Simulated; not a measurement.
# The cost of calculations on C4H8FNO2

C4H8FNO2 (SMILES CNC(=O)C(F)OC) has 16 atoms, and is taken here as neutral and with spin multiplicity 1. A run at the CCSD(T)/def2-SVP level (152 basis functions) needed 2.6 min, on 2 threads of an Intel Xeon at 2.5 GHz (Skylake/Cascade Lake). Every run below took under five minutes.

Neighbour distances include: C–F 1.39 Å, C–O 1.22 to 1.42 Å, C–N 1.35 to 1.44 Å, C–C 1.54 Å. Single points, computed with an electronic-structure code. Each one ran with 2 threads of an Intel Xeon at 2.5 GHz (Skylake/Cascade Lake).
- MP2 (def2-TZVPP, 360 functions; 8 frozen orbitals): 46 s; energy −461.52140 hartree, correlation energy −1.58824 hartree
- CCSD(T) (def2-SVP, 152 functions; 8 frozen orbitals): 2.6 min; energy −460.74497 hartree, correlation energy −1.35360 hartree

No cost ratio is given, since the runs differ in settings.

Another geometry was used too. Neighbour distances include: C–F 1.37 Å, C–O 1.21 to 1.41 Å, C–N 1.34 to 1.44 Å, C–C 1.54 Å. Single point, run with an electronic-structure code. Settings: def2-SVP (152 functions); no search from other starts. r²SCAN-D4 took 7.5 s on 2 threads of an Intel Xeon at 2.5 GHz (Skylake/Cascade Lake). Result: energy −461.69477 hartree, HOMO–LUMO gap 5.54 eV.

The CCSD(T)/def2-SVP run was launched with `dft run input.yaml --threads 2 --pin off --max-ram 5220MiB --events-out events.jsonl --progress --plain --runs-dir runs`.

Each time is the wall time of a single run on a host shared with other jobs, which makes it rough. The times of the program are those of a development build of December 2026. Unless noted, its times include a search for a lower state from other starts. The results hold for the settings shown, and need not be converged.
